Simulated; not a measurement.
# What PBE and CCSD(T) cost for C2H5BSi

C2H5BSi has 9 atoms, and is taken here as neutral and with spin multiplicity 1. A run at the CCSD(T)/def2-TZVPP level (205 basis functions) took 49 s, on 2 threads of an Arm Neoverse V2.

Neighbour distances include: Si–C 1.70 Å, B–C 1.41 Å, Si–H 1.51 Å, C–H 1.09 Å. No bond of normal length joins C2H3BSi and H2, which come within 2.99 Å. Single points, computed with an electronic-structure code. Settings: def2-TZVPP (205 functions). Each run used 2 threads of an Arm Neoverse V2.
- PBE-D4: 1.7 s; energy −393.13528 hartree
- r²SCAN-D4: 3.5 s; energy −393.33224 hartree
- B3LYP-D4: 2.1 s; energy −393.47165 hartree
- PBE0-D4: 2.1 s; energy −393.16059 hartree, HOMO–LUMO gap 3.24 eV
- ωB97M-V: 7.5 s; energy −393.33610 hartree
- CCSD(T) (8 frozen orbitals): 49 s; energy −392.72389 hartree, correlation energy −0.61626 hartree

On like hardware and at like settings, r²SCAN-D4 took about 2.0 times as long as PBE-D4, ωB97M-V about 4.4 times and CCSD(T) about 29 times.

The CCSD(T) run was launched with `dft run in.yaml --threads 2 --pin off --events-out ev --progress --plain --max-ram 4352MiB`.

Times are wall-clock times, each measured once on a shared host, where other jobs can slow it. The program was a development build of December 2026, and later builds may differ in speed. Unless noted, its times include a search for a lower state from other starts. Results belong to these settings; their convergence is not shown here.
